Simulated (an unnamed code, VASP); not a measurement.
# TaAgO3 at 6 levels of theory: results, times and hardware

The system is a crystal of composition TaAgO3. A run at the HSE06 level (10 atoms, 4×4×4 k mesh) needed 1.9 min in the unnamed code, on one NVIDIA H100 GPU and 2 threads of an AMD EPYC 7R13 (Zen 3).

Cell: 10 atoms, space group R-3c, edges of 5.586 Å, angles of 59.2°, 12.11 Å³ per atom. Single points with forces, stress and bands on a path, run with the unnamed code. Settings: no spin polarisation.

| Method | Basis | k mesh | Gap (eV) | Pressure (GPa) | Largest force (eV/Å) | Wall time | Hardware | Notes |
| --- | --- | --- | --- | --- | --- | --- | --- | --- |
| PBE | PAW, 420 eV | 6×6×6 | 1.97 | 5.9 | 0.084 | 11 s | 2 threads, AMD EPYC 7R13 (Zen 3) | also fields on a grid |
| r²SCAN | PAW, 500 eV | 6×6×6 | 2.31 | 0.0 | 0.002 | 13 s | 2 threads, AMD EPYC 7R13 (Zen 3) |  |
| HF | PAW, 420 eV | 4×4×4 | 12.02 | 3.1 | 0.367 | 80 s | 1 × NVIDIA H100 + 2 threads, AMD EPYC 7R13 (Zen 3) |  |
| HSE06 | PAW, 420 eV | 4×4×4 | 3.44 | −0.2 | 0.072 | 1.9 min | 1 × NVIDIA H100 + 2 threads, AMD EPYC 7R13 (Zen 3) |  |
| PBE0 | PAW, 420 eV | 4×4×4 | 4.19 | −0.3 | 0.068 | 82 s | 1 × NVIDIA H100 + 2 threads, AMD EPYC 7R13 (Zen 3) |  |

No ratio to PBE is drawn for r²SCAN, HSE06 or PBE0, since the runs differ in hardware or settings.

Starting cell: 10 atoms, edges of 5.576 Å, angles of 59.4°, 12.10 Å³ per atom. Relaxations of cell and atoms, run with VASP 6.6.1. Settings: plane waves to 600 eV with PAW (Ag, O, Ta_pv); a 6×6×6 k mesh; no spin polarisation.

| Method | Relaxed volume (Å³/atom) | Gap (eV) | Hardware |
| --- | --- | --- | --- |
| PBEsol | 11.96 | 1.71 | 4 MPI ranks, Intel Xeon Platinum 8488C (Sapphire Rapids) |
| r²SCAN | 12.14 | 2.23 | 4 MPI ranks, Intel Xeon Platinum 8259CL (Cascade Lake) |

The cell relaxes to 12.14 Å³ per atom with r²SCAN, against 11.96 with PBEsol.

The r²SCAN (VASP) run was launched with `mpirun -np 4 vasp_std > vasp.out`.

Each time is the wall time of a single run on a host shared with other jobs, which makes it rough. Other jobs may have used the GPU too. The unnamed code was a development build of December 2026, and later builds may differ in speed. Gaps are read on the k mesh, which can miss the band edges. The results hold for the settings shown, and need not be converged.
